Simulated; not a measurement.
How long does PBE0 take for C2H4BS?

C2H4BS (SMILES [CH2+]B1CS1) has 8 atoms, and is taken here with a charge of +1 and with spin multiplicity 1. A geometry optimisation at the PBE0-D4/def2-TZVP level (154 basis functions) took 47 s, on 2 threads of an Arm Neoverse V2. Every run below took under five minutes.

Neighbour distances at the start: C–S 1.76 Å, B–S 1.75 Å, B–C 1.43 to 1.63 Å, C–H 1.09 Å. Geometry optimisations, run with an electronic-structure code.

Method    Basis                      Energy (hartree)  Wall time  Hardware
B3LYP-D4  cc-pVDZ (80 functions)     −501.37060        63 s       1 thread, Arm Neoverse V1
PBE0-D4   def2-TZVP (154 functions)  −501.12261        47 s       2 threads, Arm Neoverse V2

No ratio is drawn from the two times, since the runs differ in hardware and settings.

The PBE0-D4/def2-TZVP run was launched with:
    dft run in.yaml --threads 2 --pin off --events-out ev --progress --plain --max-ram 4352MiB

Each time is the wall time of a single run on a shared host, where other jobs can slow it. The times of the program are those of a development build of December 2026. Unless noted, its times include a search for a lower state from other starts. The results hold for the settings shown, and need not be converged.
